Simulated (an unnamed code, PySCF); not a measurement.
# What PW91 and PBE0 cost for C6H5ClN2

C6H5ClN2 (SMILES C=Nc1ccc(Cl)nc1) has 14 atoms, and is taken here as neutral and with spin multiplicity 1. A TDDFT calculation at the PBE0/def2-SVPD level (227 basis functions) finished in 42 s in PySCF, on 1 thread of an Arm Neoverse V2.

Neighbour distances: C–Cl 1.72 Å, C–N 1.25 to 1.37 Å, C–C 1.38 to 1.40 Å, C–H 1.08 to 1.09 Å. TDDFT calculations with polarisability, run with PySCF 2.14.0 (with in-house routines). Settings: def2-SVPD (227 functions); density fitting. Each one ran with 1 thread of an Arm Neoverse V2.
- PW91 (1 singlet and 5 triplets; Tamm–Dancoff): 36 s; lowest singlet excitation 3.57 eV, HOMO–LUMO gap 3.20 eV
- BHandHLYP (6 singlets and 2 triplets): 31 s; lowest singlet excitation 4.34 eV, HOMO–LUMO gap 7.22 eV
- PBE0 (3 singlets and 2 triplets; also fields on a grid): 42 s; lowest singlet excitation 4.02 eV, HOMO–LUMO gap 5.25 eV

No ratio to PW91 is drawn for BHandHLYP or PBE0, since the runs differ in settings.

Neighbour distances: C–Cl 1.72 Å, C–N 1.25 to 1.37 Å, C–C 1.38 to 1.40 Å, C–H 1.08 to 1.09 Å. Single point, run with the unnamed code. Settings: def2-SVP (155 functions); no search from other starts. r²SCAN-D4 result: energy −800.70342 hartree.

The r²SCAN-D4/def2-SVP run was launched with `dft run input.yaml --threads 4 --pin off --max-ram 7830MiB --events-out events.jsonl --progress --plain --runs-dir runs`.

Times are wall-clock times, each measured once on a shared host, where other jobs can slow it. The results hold for the settings shown, and need not be converged.
